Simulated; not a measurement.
# How long does CCSD(T) take for CF2I?

CF2I has 4 atoms, and is taken here with a charge of +1 and with spin multiplicity 1. A run at the CCSD(T)/def2-TZVPP level (143 basis functions) took 23 s, on 2 threads of an Intel Xeon Platinum 8259CL (Cascade Lake).

Neighbour distances: I–F 1.86 Å, C–I 2.02 Å. Single points, computed with an electronic-structure code. Settings: def2-TZVPP (143 functions); core potential. Hardware for each run: 2 threads of an Intel Xeon Platinum 8259CL (Cascade Lake).
- PBE-D4: 3.2 s; energy −534.72175 hartree
- r²SCAN-D4: 4.7 s; energy −534.95756 hartree
- B3LYP-D4: 2.2 s; energy −535.03691 hartree
- PBE0-D4: 1.9 s; energy −534.71170 hartree, HOMO–LUMO gap 2.50 eV
- ωB97M-V: 7.5 s; energy −534.85534 hartree
- CCSD(T) (7 frozen orbitals): 23 s; energy −533.99105 hartree, correlation energy −1.17959 hartree

With matching settings and hardware, r²SCAN-D4 took about 1.5 times as long as PBE-D4, ωB97M-V about 2.4 times and CCSD(T) about 7.3 times.

The CCSD(T) run was launched with `dft run in.yaml --threads 2 --pin off --events-out ev --progress --plain --max-ram 4352MiB`.

Each time is the wall time of a single run on a host shared with other jobs, which makes it rough. The program was a development build of December 2026, and later builds may differ in speed. Unless noted, its times include a search for a lower state from other starts. Results belong to these settings; their convergence is not shown here.
